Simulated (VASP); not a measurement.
What PBE and r²SCAN cost for NdP3

The system is a crystal of composition NdP3. A run at the r²SCAN level (8 atoms, 2×4×4 shifted k mesh) finished in 1.7 h in VASP, with 1 MPI rank on an AMD EPYC (Zen 5).

Starting cell: 4 atoms, space group Pm-3m, edges of 5.472 Å, angles of 90°, 40.96 Å³ per atom. Relaxation of cell and atoms, computed with VASP 6.6.1. Settings: plane waves to 600 eV with PAW (Nd, P); an 8×8×8 k mesh; no spin polarisation. PBE took 19 min with 1 MPI rank on an AMD EPYC (Zen 5). Result: relaxed volume 35.65 Å³/atom, no gap.

Another cell: 8 atoms, space group Pm-3m, edges of 8.648, 4.324 and 4.324 Å, angles of 90°, 20.21 Å³ per atom. Single point with populations, run with VASP 6.6.1. Settings: plane waves to 800 eV with PAW (Nd, P); a 2×4×4 shifted k mesh; spin-polarised; symmetry off. r²SCAN took 1.7 h with 1 MPI rank on an AMD EPYC (Zen 5). Result: no gap, pressure −6.8 GPa, net moment 6.10 μB.

The time of r²SCAN includes a first step with PBE, which took 58 min.

Each step of the r²SCAN run was launched with:
    mpirun -np 1 vasp_std > vasp.out

Each time is the wall time of a single run on a shared host, where other jobs can slow it. Some runs may not have reached the lowest state. The results hold for the settings shown, and need not be converged.
